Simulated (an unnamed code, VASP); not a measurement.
# What PBE and r²SCANh cost for MgIn14P16

The system is a supercell of composition MgIn14P16 with a charge of −4 per cell. A run at the r²SCANh level (31 atoms, 1×1×1 k mesh) finished in 25 min in VASP, with 1 MPI rank on an AMD EPYC (Zen 5).

Cell: 31 atoms, edges of 10.233 Å, angles of 109.5°, 26.61 Å³ per atom. Single points with forces and stress, run with VASP 6.6.1. Settings: a 1×1×1 k mesh; no spin polarisation. Hardware for each run: 1 MPI rank on an AMD EPYC (Zen 5).
- PBE (plane waves to 520 eV with PAW (In_d, Mg, P); also fields on a grid): 3.4 min; largest force 0.021 eV/Å
- r²SCANh (plane waves to 580 eV with PAW (In_d, Mg, P); PRECFOCK = Fast): 25 min; largest force 0.311 eV/Å

No ratio is drawn from the two times, since the runs differ in settings. The time of r²SCANh includes a first step with PBE, which took 2.9 min.

Cell: 31 atoms, edges of 10.233 Å, angles of 109.5°, 26.61 Å³ per atom. Its atoms' positions may differ from those above. Single points with forces, run with the unnamed code. Settings: no spin polarisation. Each one ran with 8 threads of an Arm Neoverse V1.
- PBE (plane waves to 420 eV with PAW (an earlier set); 2×2×2 shifted mesh): gap 1.56 eV, largest force 0.114 eV/Å
- r²SCAN (plane waves to 500 eV with PAW (an earlier set); 1×1×1 shifted mesh): gap 1.86 eV, largest force 0.244 eV/Å

Each step of the r²SCANh run was launched with `mpirun -np 1 vasp_gam > vasp.out`.

Each time is the wall time of a single run on a shared host, where other jobs can slow it. The unnamed code was a development build of December 2026. Gaps lie between the cell's highest filled and lowest empty level on the k mesh. The 1×1×1 mesh is coarse, and a denser one would cost more. Results belong to these settings; their convergence is not shown here.
